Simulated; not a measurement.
# InSi2H4OF: results and run times by method

InSi2H4OF has 9 atoms, and is taken here as neutral and with spin multiplicity 1. A run at the CCSD(T)/def2-SVP level (110 basis functions) finished in 15 s, on 2 threads of an Arm Neoverse V2.

Neighbour distances: In–Si 2.86 Å, Si–F 1.68 Å, Si–O 1.63 to 1.75 Å, Si–H 1.50 to 1.52 Å. Single points, computed with an electronic-structure code. Settings: core potential. Each run used 2 threads of an Arm Neoverse V2.
- PBE0 (def2-TZVPD, 258 functions; also forces): 14 s; energy −946.41850 hartree, HOMO–LUMO gap 3.43 eV, dipole 1.53 D
- MP2 (def2-TZVPP, 252 functions; 16 frozen orbitals): 9.6 s; energy −944.96474 hartree, correlation energy −0.99552 hartree
- CCSD(T) (def2-SVP, 110 functions; 16 frozen orbitals): 15 s; energy −944.21840 hartree, correlation energy −0.69125 hartree

No ratio to PBE0/def2-TZVPD is drawn for MP2/def2-TZVPP or CCSD(T)/def2-SVP, since the runs differ in settings.

Another geometry was used too. Neighbour distances: In–Si 2.79 Å, Si–F 1.67 Å, Si–O 1.57 to 1.84 Å, Si–H 1.45 to 1.49 Å. Single point, run with an electronic-structure code. Settings: def2-SVP (110 functions); no search from other starts; core potential. r²SCAN-D4 took 2.8 s on 2 threads of an Arm Neoverse V2. Result: energy −946.32839 hartree, HOMO–LUMO gap 2.77 eV.

The CCSD(T)/def2-SVP run was launched with `dft run input.yaml --threads 2 --pin off --max-ram 4350MiB --events-out events.jsonl --progress --plain --runs-dir runs`.

Times are wall-clock times, each measured once on a shared host, where other jobs can slow it. The times of the program are those of a development build of December 2026. Unless noted, its times include a search for a lower state from other starts. Results belong to these settings; their convergence is not shown here.
